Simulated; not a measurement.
# What PBE and PBE0 cost for C7H9Cl3Ti

C7H9Cl3Ti has 20 atoms, and is taken here as neutral and with spin multiplicity 3, which need not be its ground state. A run at the PBE0-D4/def2-TZVP level (427 basis functions) finished in 2.1 min, on 4 threads of an Arm Neoverse V2.

Neighbour distances: Ti–Cl 2.21 Å, Ti–C 2.33 to 2.34 Å, C–C 1.41 to 1.53 Å, C–H 1.09 to 1.10 Å. Single points, computed with an electronic-structure code. Settings: def2-TZVP (427 functions); unrestricted; no search from other starts. Hardware for each run: 4 threads of an Arm Neoverse V2.
- PBE-D4 (started from an earlier run): 57 s; energy −2501.39046 hartree
- r²SCAN-D4 (started from an earlier run): 2.6 min; energy −2502.24691 hartree
- PBE0-D4: 2.1 min; energy −2501.54338 hartree

No ratio to PBE-D4 is drawn for r²SCAN-D4 or PBE0-D4, because of different settings or a start from an earlier run.

The PBE0-D4 run was launched with `dft run in.yaml --threads 4 --pin off --events-out ev --progress --plain --max-ram 6963MiB`.

Times are wall-clock times, each measured once on a shared host, where other jobs can slow it. The program was a development build of December 2026, and later builds may differ in speed. Results belong to these settings; their convergence is not shown here.
